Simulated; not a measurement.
# What PBE and HSE06 cost for W19Se36

The system is a supercell of composition W19Se36. A run at the HSE06 level (55 atoms, 1×1×1 shifted k mesh) needed 69 s, on one NVIDIA H100 GPU and 2 threads of an AMD EPYC 7R13 (Zen 3), building on an earlier run. Every run below took under five minutes.

Cell: 55 atoms, edges of 9.750, 9.750 and 12.826 Å, angles of 90°, 90° and 120°, 19.20 Å³ per atom. Single points with forces, run with an electronic-structure code. Settings: no spin polarisation. Each run used one NVIDIA H100 GPU and 2 threads of an AMD EPYC 7R13 (Zen 3).

| Method | Basis | k mesh | Gap (eV) | Largest force (eV/Å) | Wall time | Notes |
| --- | --- | --- | --- | --- | --- | --- |
| PBE | PAW (an earlier set), 420 eV | 1×1×1 | 0.66 | 0.612 | 3.8 s | started from an earlier run |
| r²SCAN | PAW (an earlier set), 500 eV | 1×1×1 shifted | 0.37 | 0.434 | 5.0 s |  |
| HSE06 | PAW (an earlier set), 420 eV | 1×1×1 shifted | – | 0.595 | 69 s | started from an earlier run; also populations and analysis of states |

No ratio to PBE is drawn for r²SCAN or HSE06, since the runs differ in settings. At one k point in this cell, the results of HSE06 may be off.

Each time is the wall time of a single run on a shared host, where other jobs can slow it. Other jobs may have used the GPU too. The program was a development build of December 2026, and later builds may differ in speed. Gaps lie between the cell's highest filled and lowest empty level on the k mesh. The 1×1×1 mesh is coarse, and a denser one would cost more. The results hold for the settings shown, and need not be converged.
